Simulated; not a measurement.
# C3H4AlCl: results and run times by method

C3H4AlCl has 9 atoms, and is taken here as neutral and with spin multiplicity 1. A run at the CCSD(T)/def2-TZVPP level (233 basis functions) took 2.3 min, on 2 threads of an Arm Neoverse V2. Every run below took under five minutes.

Neighbour distances include: Al–Cl 2.78 Å, C–Cl 1.82 Å, Al–C 1.85 to 1.95 Å, C–C 1.37 Å. Single points, run with an electronic-structure code. Each run used 2 threads of an Arm Neoverse V2.

| Method | Basis | Energy (hartree) | Correlation energy (hartree) | HOMO–LUMO gap (eV) | Dipole (D) | Wall time | Notes |
| --- | --- | --- | --- | --- | --- | --- | --- |
| BLYP-D4 | def2-TZVPP (233 functions) | −819.30452 | – | 3.55 | – | 3.3 s |  |
| revPBE-D4 | def2-TZVPP (233 functions) | −819.19360 | – | 3.61 | – | 3.4 s |  |
| B97M-V | def2-TZVPP (233 functions) | −819.16975 | – | 4.05 | – | 13 s |  |
| r²SCAN-D4 | def2-TZVPP (233 functions) | −819.21433 | – | 4.09 | 1.98 | 7.5 s | also forces |
| HSE06-D4 | def2-TZVPP (233 functions) | −818.91617 | – | 4.85 | – | 4.8 s |  |
| PBE0-D4 | def2-TZVPP (233 functions) | −818.93699 | – | 5.62 | – | 4.6 s |  |
| ωB97X-V | def2-TZVPP (233 functions) | −819.19760 | – | 9.91 | – | 12 s |  |
| B2PLYP | def2-TZVPP (233 functions) | −818.98748 | – | – | – | 8.0 s | 13 frozen orbitals |
| MP2 | def2-QZVPP (431 functions) | −818.15373 | −0.79596 | – | – | 28 s | 13 frozen orbitals |
| RPA@PBE | def2-TZVPP (233 functions) | −818.51221 | −1.23171 | – | – | 10 s | 13 frozen orbitals |
| CCSD(T) | def2-TZVPP (233 functions) | −818.15442 | −0.82121 | – | – | 2.3 min | 13 frozen orbitals |

With matching settings and hardware, B2PLYP/def2-TZVPP took about 2.5 times as long as BLYP-D4/def2-TZVPP, RPA@PBE/def2-TZVPP about 3.1 times and CCSD(T)/def2-TZVPP about 41 times. No ratio to BLYP-D4/def2-TZVPP is drawn for r²SCAN-D4/def2-TZVPP or MP2/def2-QZVPP, since the runs differ in settings.

The CCSD(T)/def2-TZVPP run was launched with `dft run in.yaml --threads 2 --pin off --events-out ev --progress --plain --max-ram 4352MiB`.

Each time is the wall time of a single run on a host shared with other jobs, which makes it rough. The times of the program are those of a development build of December 2026. Unless noted, its times include a search for a lower state from other starts. Results belong to these settings; their convergence is not shown here.
